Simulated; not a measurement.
# CH6S2Si2 at 8 levels of theory: results, times and hardware

CH6S2Si2 has 11 atoms, and is taken here as neutral and with spin multiplicity 1. A run at the CCSD(T)/def2-TZVPP level (283 basis functions) needed 3.6 min, on 4 threads of an Arm Neoverse V1.

Neighbour distances include: S–S 2.12 Å, Si–S 2.15 to 2.66 Å, Si–Si 2.34 Å, C–S 1.83 Å. Single points, run with an electronic-structure code. Each run used 4 threads of an Arm Neoverse V1.

| Method | Basis | Energy (hartree) | Correlation energy (hartree) | HOMO–LUMO gap (eV) | Dipole (D) | Wall time | Notes |
| --- | --- | --- | --- | --- | --- | --- | --- |
| PBE-D4 | def2-TZVPP (283 functions) | −1416.47366 | – | 2.49 | 2.01 | 3.5 s | also forces |
| r²SCAN-D4 | def2-TZVPP (283 functions) | −1417.02864 | – | 2.86 | 2.15 | 7.0 s | also forces |
| B3LYP-D4 | def2-TZVPP (283 functions) | −1417.25459 | – | 4.15 | 2.13 | 8.5 s | also forces |
| PBE0-D4 | def2-TZVPP (283 functions) | −1416.60077 | – | 4.57 | – | 5.0 s |  |
| ωB97X-V | def2-TZVPP (283 functions) | −1416.93512 | – | 9.00 | – | 13 s |  |
| B2PLYP | def2-TZVPP (283 functions) | −1416.61816 | – | – | – | 9.0 s | 21 frozen orbitals |
| MP2 | def2-QZVPP (517 functions) | −1415.22044 | −0.82212 | – | – | 33 s | 21 frozen orbitals |
| CCSD(T) | def2-TZVPP (283 functions) | −1415.22542 | −0.86903 | – | – | 3.6 min | 21 frozen orbitals |

With matching settings and hardware, r²SCAN-D4/def2-TZVPP took about 2.0 times as long as PBE-D4/def2-TZVPP, and B3LYP-D4/def2-TZVPP about 2.4 times. No ratio to PBE-D4/def2-TZVPP is drawn for the other higher levels, since the runs differ in settings.

The CCSD(T)/def2-TZVPP run was launched with `dft run in.yaml --threads 4 --pin off --events-out ev --progress --plain --max-ram 10444MiB`.

Each time is the wall time of a single run on a host shared with other jobs, which makes it rough. The times of the program are those of a development build of December 2026. Unless noted, its times include a search for a lower state from other starts. The results hold for the settings shown, and need not be converged.
